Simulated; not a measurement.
# C5H10Si: results and run times by method

C5H10Si (SMILES C=CC([SiH3])=CC) has 16 atoms, and is taken here as neutral and with spin multiplicity 1. A run at the r²SCAN-D4/def2-SVP level (138 basis functions) needed 1.7 s, on 2 threads of an Intel Xeon 6975P-C (Granite Rapids). Every run below took under ten seconds.

Neighbour distances: Si–C 1.89 Å, C–C 1.33 to 1.49 Å, Si–H 1.46 to 1.47 Å, C–H 1.08 to 1.09 Å. Single points, run with an electronic-structure code. Each one ran with 2 threads of an Intel Xeon 6975P-C (Granite Rapids).

| Method | Basis | Energy (hartree) | HOMO–LUMO gap (eV) | Wall time | Notes |
| --- | --- | --- | --- | --- | --- |
| r²SCAN-D4 | def2-SVP (138 functions) | −485.60681 | 4.28 | 1.7 s | no search from other starts |
| HF | STO-3G (44 functions) | −478.38130 | – | 0.18 s |  |

No ratio is drawn from the two times, since the runs differ in settings.

The r²SCAN-D4/def2-SVP run was launched with `dft run input.yaml --threads 2 --pin off --max-ram 5220MiB --events-out events.jsonl --progress --plain --runs-dir runs`.

Each time is the wall time of a single run on a shared host, where other jobs can slow it. The times of the program are those of a development build of December 2026. Unless noted, its times include a search for a lower state from other starts. The results hold for the settings shown, and need not be converged.
